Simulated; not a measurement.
# What r²SCAN and CCSD(T) cost for C3H2AlO

C3H2AlO (SMILES [O+]#C[C]1=[Al-2][CH2]1) has 7 atoms, and is taken here with a charge of −1 and with spin multiplicity 1. A run at the CCSD(T)/def2-SVPD level (123 basis functions) finished in 9.9 s, on 2 threads of an Arm Neoverse V2. Every run below took under a minute.

Neighbour distances: Al–C 2.06 to 2.10 Å, C–O 1.21 Å, C–C 1.27 to 1.47 Å, C–H 1.10 Å. Single points, computed with an electronic-structure code. Each run used 2 threads of an Arm Neoverse V2.
- PBE0 (def2-TZVPD, 212 functions; also forces): 5.1 s; energy −432.90466 hartree, HOMO–LUMO gap 3.88 eV
- MP2 (def2-TZVPPD, 233 functions; 9 frozen orbitals): 5.1 s; energy −432.36215 hartree, correlation energy −0.78893 hartree
- CCSD(T) (def2-SVPD, 123 functions; 9 frozen orbitals): 9.9 s; energy −431.99904 hartree, correlation energy −0.71991 hartree

No ratio to PBE0/def2-TZVPD is drawn for MP2/def2-TZVPPD or CCSD(T)/def2-SVPD, since the runs differ in settings.

Another geometry was used too. Neighbour distances: Al–C 2.03 to 2.06 Å, C–O 1.22 Å, C–C 1.25 to 1.53 Å, C–H 1.11 Å. Single point, computed with an electronic-structure code. Settings: def2-SVPD (123 functions); no search from other starts. r²SCAN-D4 took 2.0 s on 2 threads of an Arm Neoverse V2. Result: energy −432.81109 hartree.

The CCSD(T)/def2-SVPD run was launched with `dft run input.yaml --threads 2 --pin off --max-ram 4350MiB --events-out events.jsonl --progress --plain --runs-dir runs`.

Times are wall-clock times, each measured once on a shared host, where other jobs can slow it. The program was a development build of December 2026, and later builds may differ in speed. Unless noted, its times include a search for a lower state from other starts. The results hold for the settings shown, and need not be converged.
